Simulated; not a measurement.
# Timings for SnSi2H5OF: PBE0, CCSD(T) and more

SnSi2H5OF has 10 atoms, and is taken here as neutral and with spin multiplicity 1. A run at the CCSD(T)/def2-SVP level (115 basis functions) finished in 20 s, on 2 threads of an Intel Xeon Platinum 8259CL (Cascade Lake). Every run below took under a minute.

Neighbour distances include: Sn–Si 2.65 Å, Si–F 1.64 Å, Si–O 1.67 Å, Sn–H 1.79 Å. Single points, run with an electronic-structure code. Settings: core potential. Hardware for each run: 2 threads of an Intel Xeon Platinum 8259CL (Cascade Lake).
- PBE0 (def2-SVPD, 166 functions; also forces): 8.1 s; energy −970.74093 hartree, HOMO–LUMO gap 3.29 eV, dipole 1.39 D
- MP2 (def2-TZVPP, 266 functions; 16 frozen orbitals): 15 s; energy −969.70416 hartree, correlation energy −1.03289 hartree
- CCSD(T) (def2-SVP, 115 functions; 16 frozen orbitals): 20 s; energy −968.94020 hartree, correlation energy −0.71892 hartree

No ratio to PBE0/def2-SVPD is drawn for MP2/def2-TZVPP or CCSD(T)/def2-SVP, since the runs differ in settings.

The CCSD(T)/def2-SVP run was launched with `dft run input.yaml --threads 2 --pin off --max-ram 4350MiB --events-out events.jsonl --progress --plain --runs-dir runs`.

Times are wall-clock times, each measured once on a shared host, where other jobs can slow it. The program was a development build of December 2026, and later builds may differ in speed. Unless noted, its times include a search for a lower state from other starts. Results belong to these settings; their convergence is not shown here.
